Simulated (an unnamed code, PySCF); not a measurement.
# The cost of calculations on AsF

AsF has 2 atoms, and is taken here as neutral and with spin multiplicity 3, which need not be its ground state. A run at the CCSDT(Q)/aug-cc-pVTZ level (105 basis functions) took 18 s in the unnamed code, on one NVIDIA H100 GPU and 2 threads of an AMD EPYC 7R13 (Zen 3).

Neighbour distances: As–F 1.85 Å. Single points, computed with the unnamed code.

| Method | Basis | Energy (hartree) | Correlation energy (hartree) | Dipole (D) | Wall time | Hardware | Notes |
| --- | --- | --- | --- | --- | --- | --- | --- |
| PBE | aug-cc-pVTZ (105 functions) | −2335.34605 | – | – | 1.3 s | 1 × NVIDIA H100 + 2 threads, AMD EPYC 7R13 (Zen 3) | unrestricted |
| revPBE | aug-cc-pVTZ (105 functions) | −2335.56546 | – | – | 1.3 s | 1 × NVIDIA H100 + 2 threads, AMD EPYC 7R13 (Zen 3) | unrestricted |
| r²SCAN | aug-cc-pVTZ (105 functions) | −2335.72133 | – | 2.06 | 1.4 s | 1 × NVIDIA H100 + 2 threads, AMD EPYC 7R13 (Zen 3) | unrestricted; also forces |
| HF | aug-cc-pVTZ (105 functions) | −2333.72012 | – | – | 1.4 s | 1 thread, AMD EPYC 7R13 (Zen 3) | unrestricted |
| B3LYP | aug-cc-pVTZ (105 functions) | −2335.81486 | – | – | 1.4 s | 1 × NVIDIA H100 + 2 threads, AMD EPYC 7R13 (Zen 3) | unrestricted |
| PBE0 | aug-cc-pVTZ (105 functions) | −2335.40386 | – | 2.22 | 1.4 s | 1 × NVIDIA H100 + 2 threads, AMD EPYC 7R13 (Zen 3) | unrestricted; also forces |
| ωB97M-V | aug-cc-pVTZ (105 functions) | −2335.62604 | – | 2.31 | 2.1 s | 1 × NVIDIA H100 + 2 threads, AMD EPYC 7R13 (Zen 3) | unrestricted; also forces |
| B2PLYP | aug-cc-pVTZ (105 functions) | −2335.31491 | – | – | 1.6 s | 1 × NVIDIA H100 + 2 threads, AMD EPYC 7R13 (Zen 3) | 15 frozen orbitals; unrestricted |
| MP2 | 6-31G* (50 functions) | −2333.58170 | −0.24535 | – | 1.5 s | 1 thread, Arm Neoverse V1 | 15 frozen orbitals; unrestricted; also forces |
| RPA@PBE | aug-cc-pVTZ (105 functions) | −2334.25905 | −0.57818 | – | 2.4 s | 1 × NVIDIA H100 + 2 threads, AMD EPYC 7R13 (Zen 3) | 15 frozen orbitals; unrestricted |
| SC-NEVPT2(2,4) | cc-pVDZ (41 functions) | −2333.89057 | – | – | 1.8 s | 1 thread, Arm Neoverse V1 | restricted open-shell; also forces |
| CCSD(T) | aug-cc-pVTZ (105 functions) | −2334.10040 | −0.38025 | – | 2.9 s | 1 × NVIDIA H100 + 2 threads, AMD EPYC 7R13 (Zen 3) | 15 frozen orbitals; unrestricted; also forces |
| CCSDT(Q) | aug-cc-pVTZ (105 functions) | −2334.10176 | −0.38161 | – | 18 s | 1 × NVIDIA H100 + 2 threads, AMD EPYC 7R13 (Zen 3) | 15 frozen orbitals; unrestricted |

No ratio to PBE/aug-cc-pVTZ is drawn for the higher levels, because of different hardware or settings or searches for a lower state. CCSDT(Q)/aug-cc-pVTZ lies 1.36 millihartree below CCSD(T)/aug-cc-pVTZ.

Another geometry was used too. Neighbour distances: As–F 1.74 Å. Single points, run with PySCF 2.14.0. Settings: def2-TZVPPD (94 functions); unrestricted; density fitting. Each run used 1 thread of an Intel Xeon 6975P-C (Granite Rapids).

| Method | Energy (hartree) | Dipole (D) | Notes |
| --- | --- | --- | --- |
| PBE-D4 | −2335.31178 | 1.42 |  |
| r²SCAN-D4 | −2335.68825 | 1.47 |  |
| B3LYP-D4 | −2335.78134 | 1.64 |  |
| PBE-QIDH | −2334.98938 | – | 15 frozen orbitals |

The CCSDT(Q)/aug-cc-pVTZ run was launched with `dft run in.yaml --threads 2 --pin off --events-out ev --progress --plain --max-ram 23808MiB --backend cuda --devices 0, --max-vram 18GiB`.

Each time is the wall time of a single run on a host shared with other jobs, which makes it rough. Other jobs may have used the GPU too. The times of the unnamed code are those of a development build of December 2026. Unless noted, its times include a search for a lower state from other starts. The results hold for the settings shown, and need not be converged.
